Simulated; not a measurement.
# C3H4BFN2 at 3 levels of theory: results, times and hardware

C3H4BFN2 (SMILES Bc1[nH]cnc1F) has 11 atoms, and is taken here as neutral and with spin multiplicity 1. A run at the CCSD(T)/def2-SVP level (118 basis functions) needed 7.8 s, on 2 threads of an Intel Xeon 6975P-C (Granite Rapids).

Neighbour distances include: C–F 1.31 Å, C–N 1.33 to 1.39 Å, C–C 1.40 Å, B–C 1.51 Å. Single points, computed with an electronic-structure code. Each run used 2 threads of an Intel Xeon 6975P-C (Granite Rapids).
- MP2 (def2-TZVPP, 273 functions; 7 frozen orbitals): 5.4 s; energy −350.28425 hartree, correlation energy −1.20814 hartree
- CCSD(T) (def2-SVP, 118 functions; 7 frozen orbitals): 7.8 s; energy −349.71144 hartree, correlation energy −1.04044 hartree

No ratio is drawn from the two times, since the runs differ in settings.

Another geometry was used too. Neighbour distances include: C–F 1.32 Å, C–N 1.31 to 1.39 Å, C–C 1.39 Å, B–C 1.51 Å. Single point, computed with an electronic-structure code. Settings: def2-SVP (118 functions); no search from other starts. r²SCAN-D4 took 1.2 s on 2 threads of an Intel Xeon 6975P-C (Granite Rapids). Result: energy −350.46100 hartree, HOMO–LUMO gap 3.96 eV.

The CCSD(T)/def2-SVP run was launched with `dft run input.yaml --threads 2 --pin off --max-ram 5220MiB --events-out events.jsonl --progress --plain --runs-dir runs`.

Times are wall-clock times, each measured once on a host shared with other jobs, which makes it rough. The program was a development build of December 2026, and later builds may differ in speed. Unless noted, its times include a search for a lower state from other starts. Results belong to these settings; their convergence is not shown here.
